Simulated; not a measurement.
# What r²SCAN and CCSD(T) cost for GaNH2O

GaNH2O (SMILES [NH-][Ga+][OH]) has 5 atoms, and is taken here as neutral and with spin multiplicity 1. A run at the CCSD(T)/def2-TZVPP level (138 basis functions) took 81 s, on 1 thread of an AMD EPYC (Zen 3). Every run below took under five minutes.

Neighbour distances: Ga–O 1.78 Å, Ga–N 1.73 Å, O–H 0.97 Å, N–H 1.03 Å. Single points, computed with an electronic-structure code. Hardware for each run: 1 thread of an AMD EPYC (Zen 3).

| Method | Basis | Energy (hartree) | Correlation energy (hartree) | HOMO–LUMO gap (eV) | Dipole (D) | Wall time | Notes |
| --- | --- | --- | --- | --- | --- | --- | --- |
| PBE0 | def2-TZVPD (149 functions) | −2055.66628 | – | 4.62 | 3.20 | 9.9 s | also forces |
| CCSD(T) | def2-TZVPP (138 functions) | −2054.44951 | −0.71360 | – | – | 81 s | 11 frozen orbitals |

No cost ratio is given, since the runs differ in settings.

Another geometry was used too. Neighbour distances: Ga–O 1.71 Å, Ga–N 1.76 Å, O–H 0.95 Å, N–H 1.02 Å. Single point, run with an electronic-structure code. Settings: def2-SVP (70 functions); no search from other starts. r²SCAN-D4 took 2.7 s on 1 thread of an AMD EPYC (Zen 3). Result: energy −2055.56916 hartree.

The CCSD(T)/def2-TZVPP run was launched with `dft run input.yaml --threads 1 --pin off --max-ram 2610MiB --events-out events.jsonl --progress --plain --runs-dir runs`.

Times are wall-clock times, each measured once on a host shared with other jobs, which makes it rough. The times of the program are those of a development build of December 2026. Unless noted, its times include a search for a lower state from other starts. Results belong to these settings; their convergence is not shown here.
